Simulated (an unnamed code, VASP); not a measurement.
# MgZn2TeSe2: results and run times by method

The system is a periodic cell of composition MgZn2TeSe2. A run at the r²SCAN level (6 atoms, 8×8×8 k mesh) finished in 1.9 min in the unnamed code, on 1 thread of an Arm Neoverse V2.

Starting cell: 12 atoms, space group P1, edges of 7.363, 7.183 and 7.471 Å, angles of 81.5°, 59.6° and 71.6°, 26.93 Å³ per atom. Relaxation of cell and atoms, run with VASP 6.6.1. Settings: plane waves to 600 eV with PAW (Mg, Se, Te, Zn); a 2×2×2 k mesh; no spin polarisation. PBE result: relaxed volume 26.74 Å³/atom, gap 1.13 eV.

Another cell: 6 atoms, space group Imm2, edges of 7.351 Å, angles of 146.8°, 59.5° and 132.1°, 26.69 Å³ per atom. Single point with forces and stress, run with the unnamed code. Settings: plane waves to 500 eV with PAW; an 8×8×8 k mesh; no spin polarisation. r²SCAN took 1.9 min on 1 thread of an Arm Neoverse V2. Result: gap 1.66 eV, pressure −1.5 GPa, largest force 0.040 eV/Å.

The r²SCAN run was launched with `dft run input.yaml --threads 1 --pin off --max-ram 2560MiB --backend cpu --events-out ev --progress --plain --runs-dir out`.

Each time is the wall time of a single run on a host shared with other jobs, which makes it rough. The unnamed code was a development build of December 2026, and later builds may differ in speed. Gaps are read on the k mesh, which can miss the band edges. The results hold for the settings shown, and need not be converged.
